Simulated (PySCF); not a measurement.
# How long does PBE0 take for C8H12Br2OSe?

C8H12Br2OSe (SMILES CC(Br)=C(C)[Se](=O)C(C)=C(C)Br) has 24 atoms, and is taken here as neutral and with spin multiplicity 1. An NMR calculation at the PBE0/pcSseg-1 level (336 basis functions) took 2.9 min in PySCF, on 1 thread of an Arm Neoverse V1. Every run below took under five minutes.

Neighbour distances include: Se–O 1.64 Å, C–Br 1.90 to 1.91 Å, C–Se 1.96 to 1.98 Å, C–C 1.34 to 1.49 Å. NMR calculations, computed with PySCF 2.14.0 (with in-house routines). Settings: pcSseg-1 (336 functions); density fitting. Each one ran with 1 thread of an Arm Neoverse V1.
- PBE0 (also field gradients): 2.9 min; mean C shielding 99.0 ppm, mean H shielding 29.03 ppm, HOMO–LUMO gap 5.82 eV
- ωB97X-D: 3.9 min; mean C shielding 99.4 ppm, mean H shielding 29.19 ppm, HOMO–LUMO gap 9.34 eV

No cost ratio is given, since the runs differ in settings.

Each time is the wall time of a single run on a shared host, where other jobs can slow it. Results belong to these settings; their convergence is not shown here.
